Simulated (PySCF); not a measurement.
# C5H9Cl at 2 levels of theory: results, times and hardware

C5H9Cl (SMILES CCCC=CCl) has 15 atoms, and is taken here as neutral and with spin multiplicity 1. An NMR calculation at the PBE0/pcSseg-1 level (154 basis functions) took 16 s in PySCF, on 1 thread of an Arm Neoverse V1.

Neighbour distances: C–Cl 1.73 Å, C–C 1.32 to 1.53 Å, C–H 1.08 to 1.09 Å. NMR calculations, computed with PySCF 2.14.0 (with in-house routines). Settings: density fitting. Hardware for each run: 1 thread of an Arm Neoverse V1.
- PBE0 (pcSseg-1, 154 functions; also field gradients): 16 s; mean C shielding 117.6 ppm, mean H shielding 29.17 ppm, HOMO–LUMO gap 7.30 eV
- X3LYP (cc-pVDZ, 133 functions): 12 s; mean C shielding 128.8 ppm, mean H shielding 29.30 ppm, HOMO–LUMO gap 7.05 eV

No ratio is drawn from the two times, since the runs differ in settings.

Times are wall-clock times, each measured once on a shared host, where other jobs can slow it. Results belong to these settings; their convergence is not shown here.
